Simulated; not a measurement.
# C4H4N2 at 2 levels of theory: results, times and hardware

C4H4N2 has 10 atoms, and is taken here with a charge of +1 and with spin multiplicity 2. A run at the PBE0-DH/aug-pcseg-2 level (368 basis functions) took 3.8 min, on 4 threads of an AMD EPYC 7B13 (Zen 3). Every run below took under five minutes.

Neighbour distances: C–N 1.28 to 1.39 Å, C–C 1.33 to 1.86 Å, C–H 1.08 to 1.09 Å. Single point with forces, run with an electronic-structure code. Settings: aug-pcseg-2 (368 functions); unrestricted. PBE0-DH (6 frozen orbitals) took 3.8 min on 4 threads of an AMD EPYC 7B13 (Zen 3). Result: energy −263.61925 hartree.

Another geometry was used too. Neighbour distances: C–N 1.27 to 1.43 Å, C–C 1.36 to 1.84 Å, C–H 1.06 to 1.12 Å. The geometry need not be a minimum. Single point with forces, run with an electronic-structure code. Settings: cc-pVDZ (104 functions); unrestricted; no search from other starts; density fitting. CAM-B3LYP took 1.4 s on 4 threads of an AMD EPYC 7B13 (Zen 3). Result: energy −263.71356 hartree.

The PBE0-DH/aug-pcseg-2 run was launched with `dft run in.yaml --threads 4 --pin off --events-out ev --progress --plain --max-ram 10444MiB`.

Times are wall-clock times, each measured once on a host shared with other jobs, which makes it rough. The times of the program are those of a development build of December 2026. Unless noted, its times include a search for a lower state from other starts. The results hold for the settings shown, and need not be converged.
